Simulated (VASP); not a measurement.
ReC at 2 levels of theory: results, times and hardware

The system is a crystal of composition ReC. A run at the r²SCAN level (2 atoms, 18×18×18 k mesh) took 2.8 min in VASP, with 1 MPI rank on an Intel Xeon Platinum 8488C (Sapphire Rapids). Every run below took under five minutes.

Cell: 2 atoms, space group Fm-3m, edges of 3.085 Å, angles of 60°, 10.38 Å³ per atom. Single points, computed with VASP 6.6.1. Settings: no spin polarisation. Hardware for each run: 1 MPI rank on an Intel Xeon Platinum 8488C (Sapphire Rapids).

Method  Basis                k mesh    Gap (eV)  Pressure (GPa)  Wall time  Notes
RPBE    PAW (C, Re), 600 eV  9×9×9     none      3.2             9.7 s
r²SCAN  PAW (C, Re), 660 eV  18×18×18  none      −4.3            2.8 min    also fields on a grid

No ratio is drawn from the two times, since the runs differ in settings. The time of r²SCAN includes a first step with PBE, which took 40 s.

Each step of the r²SCAN run was launched with:
    mpirun -np 1 vasp_std > vasp.out

Times are wall-clock times, each measured once on a shared host, where other jobs can slow it. Results belong to these settings; their convergence is not shown here.
